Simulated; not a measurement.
What r²SCAN and CCSD(T) cost for C2H4F3GeNSi

C2H4F3GeNSi (SMILES N#C[SiH2][GeH2][C](F)(F)F) has 12 atoms, and is taken here as neutral and with spin multiplicity 1. A run at the CCSD(T)/def2-SVP level (154 basis functions) needed 2.2 min, on 2 threads of an Intel Xeon at 2.5 GHz (Skylake/Cascade Lake).

Neighbour distances include: Ge–Si 2.39 Å, Ge–C 2.01 Å, Si–C 1.86 Å, C–F 1.34 to 1.35 Å. Single points, computed with an electronic-structure code. Each one ran with 2 threads of an Intel Xeon at 2.5 GHz (Skylake/Cascade Lake).

Method   Basis                       Energy (hartree)  Correlation energy (hartree)  Wall time  Notes
MP2      def2-TZVPP (332 functions)  −2796.93773       −1.61119                      40 s       20 frozen orbitals
CCSD(T)  def2-SVP (154 functions)    −2795.78291       −1.35483                      2.2 min    20 frozen orbitals

No cost ratio is given, since the runs differ in settings.

Another geometry was used too. Neighbour distances include: Ge–Si 2.36 Å, Ge–C 2.00 Å, Si–C 1.87 Å, C–F 1.34 to 1.35 Å. Single point, computed with an electronic-structure code. Settings: def2-SVP (154 functions); no search from other starts. r²SCAN-D4 took 5.7 s on 2 threads of an Intel Xeon at 2.5 GHz (Skylake/Cascade Lake). Result: energy −2798.46659 hartree, HOMO–LUMO gap 6.36 eV.

The CCSD(T)/def2-SVP run was launched with:
    dft run input.yaml --threads 2 --pin off --max-ram 5220MiB --events-out events.jsonl --progress --plain --runs-dir runs

Each time is the wall time of a single run on a shared host, where other jobs can slow it. The program was a development build of December 2026, and later builds may differ in speed. Unless noted, its times include a search for a lower state from other starts. Results belong to these settings; their convergence is not shown here.
